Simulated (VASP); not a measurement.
# What PBE and r²SCAN cost for TbCu

The system is a crystal of composition TbCu. A run at the r²SCAN level (2 atoms, 5×5×5 shifted k mesh) took 13 min in VASP, with 1 MPI rank on an AMD EPYC 7R13 (Zen 3).

Cell: 2 atoms, space group Pm-3m, edges of 3.456 Å, angles of 90°, 20.63 Å³ per atom. Single points, run with VASP 6.6.1. Settings: a 6×6×6 k mesh.
- PBE (plane waves to 520 eV with PAW (Cu, Tb); spin-polarised; also populations and fields on a grid): 3.8 min with 1 MPI rank on an AMD EPYC 7571; no gap, pressure 3.0 GPa, net moment 5.94 μB
- PBEsol+U (plane waves to 600 eV with PAW (Cu, Tb); U = 3 eV on Cu, 5 eV on Tb; no spin polarisation): 43 s with 1 MPI rank on an Intel Xeon Platinum 8488C (Sapphire Rapids); no gap, pressure −1.0 GPa

No ratio is drawn from the two times, since the runs differ in hardware and settings.

Another cell: 2 atoms, space group Pm-3m, edges of 3.351 Å, angles of 90°, 18.81 Å³ per atom. Single point, run with VASP 6.6.1. Settings: plane waves to 800 eV with PAW (Cu, Tb); a 5×5×5 shifted k mesh; no spin polarisation; symmetry off. r²SCAN took 13 min with 1 MPI rank on an AMD EPYC 7R13 (Zen 3). Result: no gap, pressure 7.3 GPa.

The time of r²SCAN includes a first step with PBE, which took 2.3 min.

Each step of the r²SCAN run was launched with `mpirun -np 1 vasp_std > vasp.out`.

Each time is the wall time of a single run on a shared host, where other jobs can slow it. Some runs may not have reached the lowest state. The results hold for the settings shown, and need not be converged.
